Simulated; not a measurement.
C4H7BN2: results and run times by method

C4H7BN2 (SMILES Bn1cncc1C) has 14 atoms, and is taken here as neutral and with spin multiplicity 1. A run at the CCSD(T)/def2-SVP level (133 basis functions) took 18 s, on 2 threads of an Intel Xeon 6975P-C (Granite Rapids). Every run below took under a minute.

Neighbour distances include: C–N 1.29 to 1.40 Å, C–C 1.36 to 1.48 Å, B–N 1.42 Å, C–H 1.09 to 1.10 Å. Single points, computed with an electronic-structure code. Hardware for each run: 2 threads of an Intel Xeon 6975P-C (Granite Rapids).

Method   Basis                       Energy (hartree)  Correlation energy (hartree)  Wall time  Notes
MP2      def2-TZVPP (315 functions)  −290.39893        −1.14480                      11 s       7 frozen orbitals
CCSD(T)  def2-SVP (133 functions)    −289.96013        −1.02648                      18 s       7 frozen orbitals

No ratio is drawn from the two times, since the runs differ in settings.

Another geometry was used too. Neighbour distances include: C–N 1.29 to 1.40 Å, C–C 1.36 to 1.48 Å, B–N 1.41 Å, C–H 1.07 to 1.09 Å. Single point, run with an electronic-structure code. Settings: def2-SVP (133 functions); no search from other starts. r²SCAN-D4 took 1.8 s on 2 threads of an Intel Xeon 6975P-C (Granite Rapids). Result: energy −290.61895 hartree, HOMO–LUMO gap 3.61 eV.

The CCSD(T)/def2-SVP run was launched with:
    dft run input.yaml --threads 2 --pin off --max-ram 5220MiB --events-out events.jsonl --progress --plain --runs-dir runs

Times are wall-clock times, each measured once on a host shared with other jobs, which makes it rough. The times of the program are those of a development build of December 2026. Unless noted, its times include a search for a lower state from other starts. The results hold for the settings shown, and need not be converged.
